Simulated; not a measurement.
# In6O at 2 levels of theory: results, times and hardware

The system is a crystal of composition In6O. A run at the r²SCAN level (7 atoms, 6×6×6 k mesh) needed 4.1 min, on 1 thread of an Intel Xeon 6975P-C (Granite Rapids). Every run below took under five minutes.

Cell: 7 atoms, space group Cm, edges of 5.922, 5.922 and 5.884 Å, angles of 94.9°, 94.9° and 120.1°, 25.13 Å³ per atom. Single points with forces, stress, bands on a path, DOS, Bader charges, populations and fields on a grid, computed with an electronic-structure code. Settings: a 6×6×6 k mesh; no spin polarisation. Each run used 1 thread of an Intel Xeon 6975P-C (Granite Rapids).

| Method | Basis | Gap (eV) | Pressure (GPa) | Largest force (eV/Å) | Wall time |
| --- | --- | --- | --- | --- | --- |
| PBE | PAW, 420 eV | none | 0.0 | 0.006 | 2.8 min |
| r²SCAN | PAW, 500 eV | none | −2.0 | 0.190 | 4.1 min |

No cost ratio is given, since the runs differ in settings.

The r²SCAN run was launched with `dft run input.yaml --threads 1 --pin off --max-ram 2560MiB --backend cpu --events-out ev --progress --plain --runs-dir out`.

Times are wall-clock times, each measured once on a host shared with other jobs, which makes it rough. The times of the program are those of a development build of December 2026. The results hold for the settings shown, and need not be converged.
